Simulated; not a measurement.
# C3H3Si at 2 levels of theory: results, times and hardware

C3H3Si (SMILES [Si]=C1[CH]C1) has 7 atoms, and is taken here as neutral and with spin multiplicity 2. A run at the r²SCAN-D4/def2-SVP level (75 basis functions) finished in 3.9 s, on 2 threads of an Intel Xeon at 2.5 GHz (Skylake/Cascade Lake).

Neighbour distances: Si–C 1.82 Å, C–C 1.33 to 1.52 Å, C–H 1.06 to 1.09 Å. Single points, computed with an electronic-structure code. Settings: unrestricted. Each run used 2 threads of an Intel Xeon at 2.5 GHz (Skylake/Cascade Lake).

| Method | Basis | Energy (hartree) | Wall time | Notes |
| --- | --- | --- | --- | --- |
| r²SCAN-D4 | def2-SVP (75 functions) | −405.17260 | 3.9 s | no search from other starts |
| HF | STO-3G (27 functions) | −399.37906 | 1.6 s |  |

No ratio is drawn from the two times, since the runs differ in settings. ⟨S²⟩ of the unrestricted determinant reaches 1.05, against 0.75 for a pure spin state.

The r²SCAN-D4/def2-SVP run was launched with `dft run input.yaml --threads 2 --pin off --max-ram 4350MiB --events-out events.jsonl --progress --plain --runs-dir runs`.

Times are wall-clock times, each measured once on a host shared with other jobs, which makes it rough. The program was a development build of December 2026, and later builds may differ in speed. Unless noted, its times include a search for a lower state from other starts. The results hold for the settings shown, and need not be converged.
